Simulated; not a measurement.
# Timings for Si3H3Br: HF and r²SCAN

Si3H3Br (SMILES [Si]=[Si]([SiH3])Br) has 7 atoms, and is taken here as neutral and with spin multiplicity 1. A run at the r²SCAN-D4/def2-SVP level (101 basis functions) took 7.2 s, on 1 thread of an AMD EPYC (Zen 3). Every run below took under ten seconds.

Neighbour distances: Si–Br 2.49 Å, Si–Si 2.20 to 2.32 Å, Si–H 1.47 to 1.48 Å. Single points, run with an electronic-structure code. Hardware for each run: 1 thread of an AMD EPYC (Zen 3).

| Method | Basis | Energy (hartree) | HOMO–LUMO gap (eV) | Wall time | Notes |
| --- | --- | --- | --- | --- | --- |
| r²SCAN-D4 | def2-SVP (101 functions) | −3443.70716 | 1.19 | 7.2 s | no search from other starts |
| HF | STO-3G (48 functions) | −3403.11001 | – | 1.5 s |  |

No cost ratio is given, since the runs differ in settings.

The r²SCAN-D4/def2-SVP run was launched with `dft run input.yaml --threads 1 --pin off --max-ram 2610MiB --events-out events.jsonl --progress --plain --runs-dir runs`.

Each time is the wall time of a single run on a host shared with other jobs, which makes it rough. The times of the program are those of a development build of December 2026. Unless noted, its times include a search for a lower state from other starts. The results hold for the settings shown, and need not be converged.
